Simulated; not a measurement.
# Timings for Sr7Ti8GeO24: PBEsol and HSE06

The system is a supercell of composition Sr7Ti8GeO24 with a charge of +2 per cell. A run at the HSE06 level (40 atoms, 1×1×1 shifted k mesh) finished in 77 s, on 7 threads of an Arm Neoverse V2. Every run below took under five minutes.

Starting cell: 40 atoms, edges of 7.783 Å, angles of 90°, 11.79 Å³ per atom. Relaxation of the atoms, computed with an electronic-structure code. Further output: populations. Settings: plane waves to 420 eV with PAW; a 1×1×1 shifted k mesh; no spin polarisation; symmetry off. PBEsol took 61 s on 7 threads of an Arm Neoverse V2. Result: gap 2.61 eV.

Cell: 40 atoms, edges of 7.783 Å, angles of 90°, 11.79 Å³ per atom. Its atoms' positions may differ from those above. Single point with forces, populations and analysis of states, computed with an electronic-structure code. Settings: plane waves to 420 eV with PAW; a 1×1×1 shifted k mesh; no spin polarisation; symmetry off. HSE06 took 77 s on 7 threads of an Arm Neoverse V2. Result: gap 4.16 eV, largest force 0.421 eV/Å.

Times are wall-clock times, each measured once on a shared host, where other jobs can slow it. The program was a development build of December 2026, and later builds may differ in speed. Gaps lie between the cell's highest filled and lowest empty level on the k mesh. The 1×1×1 mesh is coarse, and a denser one would cost more. Results belong to these settings; their convergence is not shown here.
